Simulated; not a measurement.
How long does CCSD(T) take for C3H9AlB2?

C3H9AlB2 (SMILES C[B]1C[BH][Al]1[CH3]) has 15 atoms, and is taken here as neutral and with spin multiplicity 1. A run at the CCSD(T)/def2-TZVPP level (323 basis functions) took 6.1 min, on 4 threads of an Intel Xeon 6975P-C (Granite Rapids).

Neighbour distances include: Al–C 1.96 Å, Al–B 2.10 to 2.16 Å, B–C 1.53 to 1.58 Å, C–H 1.09 to 1.15 Å. Single points, computed with an electronic-structure code. Hardware for each run: 4 threads of an Intel Xeon 6975P-C (Granite Rapids).

Method        Basis                       Energy (hartree)  Correlation energy (hartree)  HOMO–LUMO gap (eV)  Dipole (D)  Wall time  Notes
BLYP-D4       def2-TZVPP (323 functions)  −411.78205        –                             2.07                –           2.9 s
revPBE-D4     def2-TZVPP (323 functions)  −411.79137        –                             2.05                –           2.3 s
B97M-V        def2-TZVPP (323 functions)  −411.83331        –                             2.30                –           8.0 s
r²SCAN-D4     def2-TZVPP (323 functions)  −411.72499        –                             2.38                1.20        4.8 s      also forces
HF            pcseg-2 (310 functions)     −410.09960        –                             –                   1.00        3.6 s      also forces
CAM-B3LYP-D4  def2-TZVPP (323 functions)  −411.75998        –                             6.22                –           5.5 s
HSE06-D4      def2-TZVPP (323 functions)  −411.51724        –                             3.10                –           5.5 s
PBE0-D4       def2-TZVPP (323 functions)  −411.53546        –                             3.86                –           3.3 s
PBE-QIDH      def2-TZVPP (323 functions)  −411.40779        –                             –                   –           7.0 s      10 frozen orbitals
MP2           def2-QZVPP (625 functions)  −410.97695        −0.84735                      –                   –           38 s       10 frozen orbitals
RPA@PBE       def2-TZVPP (323 functions)  −411.45314        −1.39703                      –                   –           7.0 s      10 frozen orbitals
CCSD(T)       def2-TZVPP (323 functions)  −411.01245        −0.89723                      –                   –           6.1 min    10 frozen orbitals

With matching settings and hardware, PBE-QIDH/def2-TZVPP took about 2.5 times as long as BLYP-D4/def2-TZVPP, RPA@PBE/def2-TZVPP about 2.5 times and CCSD(T)/def2-TZVPP about 130 times. No ratio to BLYP-D4/def2-TZVPP is drawn for r²SCAN-D4/def2-TZVPP or MP2/def2-QZVPP, since the runs differ in settings.

The CCSD(T)/def2-TZVPP run was launched with:
    dft run in.yaml --threads 4 --pin off --events-out ev --progress --plain --max-ram 10444MiB

Each time is the wall time of a single run on a shared host, where other jobs can slow it. The times of the program are those of a development build of December 2026. Unless noted, its times include a search for a lower state from other starts. The results hold for the settings shown, and need not be converged.
